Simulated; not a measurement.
# The cost of calculations on C3H6Cd

C3H6Cd has 10 atoms, and is taken here as neutral and with spin multiplicity 1. A run at the CCSD(T)/def2-TZVP level (169 basis functions) took 60 s, on 4 threads of an Arm Neoverse V1, building on an earlier run.

Neighbour distances: Cd–C 2.11 to 2.12 Å, C–C 1.35 Å, C–H 1.11 Å. Single points, computed with an electronic-structure code. Settings: def2-TZVP (169 functions); no search from other starts; core potential; started from an earlier run. Each one ran with 4 threads of an Arm Neoverse V1.

| Method | Energy (hartree) | Correlation energy (hartree) | HOMO–LUMO gap (eV) | Dipole (D) | Wall time | Notes |
| --- | --- | --- | --- | --- | --- | --- |
| BLYP-D4 | −285.59812 | – | 4.45 | – | 1.2 s |  |
| PBE-D4 | −285.52874 | – | 4.50 | – | 1.2 s |  |
| B97M-V | −285.67804 | – | 4.85 | – | 5.5 s |  |
| r²SCAN-D4 | −285.66730 | – | 4.92 | 0.26 | 3.0 s | also forces |
| HSE06-D4 | −285.52343 | – | 5.68 | – | 1.7 s |  |
| PBE0-D4 | −285.53222 | – | 6.43 | – | 1.6 s |  |
| ωB97M-V | −285.55136 | – | 10.12 | – | 5.5 s |  |
| PBE-QIDH | −285.38349 | – | – | – | 2.8 s | 3 frozen orbitals |
| RPA@PBE | −285.40207 | −1.51031 | – | – | 3.1 s | 3 frozen orbitals |
| CCSD(T) | −284.99914 | −1.05867 | – | – | 60 s | 3 frozen orbitals |

No ratio to PBE-D4 is drawn for the higher levels, because of different settings or a start from an earlier run.

The CCSD(T) run was launched with `dft run in.yaml --threads 4 --pin off --events-out ev --progress --plain --max-ram 3916MiB`.

Times are wall-clock times, each measured once on a shared host, where other jobs can slow it. The times of the program are those of a development build of December 2026. Results belong to these settings; their convergence is not shown here.
